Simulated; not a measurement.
# How long does CCSD(T) take for BSiHOCl2?

BSiHOCl2 (SMILES O[Si]Cl.[B]Cl) has 6 atoms, and is taken here as neutral and with spin multiplicity 1. A run at the CCSD(T)/aug-pcseg-1 level (136 basis functions) took 60 s, on 1 thread of an Intel Xeon at 2.5 GHz (Skylake/Cascade Lake). Every run below took under five minutes.

Neighbour distances: Si–Cl 2.11 Å, Si–O 1.59 Å, B–Cl 1.57 Å, O–H 1.02 Å. No bond of normal length joins SiHOCl and BCl, which come within 1.80 Å. Single points, computed with an electronic-structure code. Settings: aug-pcseg-1 (136 functions). Hardware for each run: 1 thread of an Intel Xeon at 2.5 GHz (Skylake/Cascade Lake).

| Method | Energy (hartree) | Correlation energy (hartree) | Wall time | Notes |
| --- | --- | --- | --- | --- |
| SVWN5 | −1305.59244 | – | 4.8 s |  |
| revPBE-D3(BJ) | −1310.25694 | – | 9.0 s |  |
| HF | −1307.94269 | – | 4.5 s |  |
| BHLYP-D4 | −1310.44480 | – | 12 s |  |
| HSE06-D3(BJ)-ATM | −1309.92741 | – | 12 s |  |
| LC-ωPBE | −1310.07093 | – | 11 s |  |
| B2PLYP | −1309.98085 | – | 20 s | 17 frozen orbitals |
| RPA@PBE | −1308.91141 | −1.01598 | 17 s | 17 frozen orbitals |
| CCSD(T) | −1308.64272 | −0.69998 | 60 s | 17 frozen orbitals |

At the same numerical settings on the same kind of machine, HSE06-D3(BJ)-ATM took about 2.6 times as long as SVWN5, B2PLYP about 4.1 times and RPA@PBE about 3.5 times. No ratio to SVWN5 is drawn for CCSD(T), since the runs differ in settings.

The CCSD(T) run was launched with `dft run input.yaml --threads 1 --pin off --max-ram 2610MiB --events-out events.jsonl --progress --plain --runs-dir runs`.

Each time is the wall time of a single run on a host shared with other jobs, which makes it rough. The program was a development build of December 2026, and later builds may differ in speed. Unless noted, its times include a search for a lower state from other starts. Results belong to these settings; their convergence is not shown here.
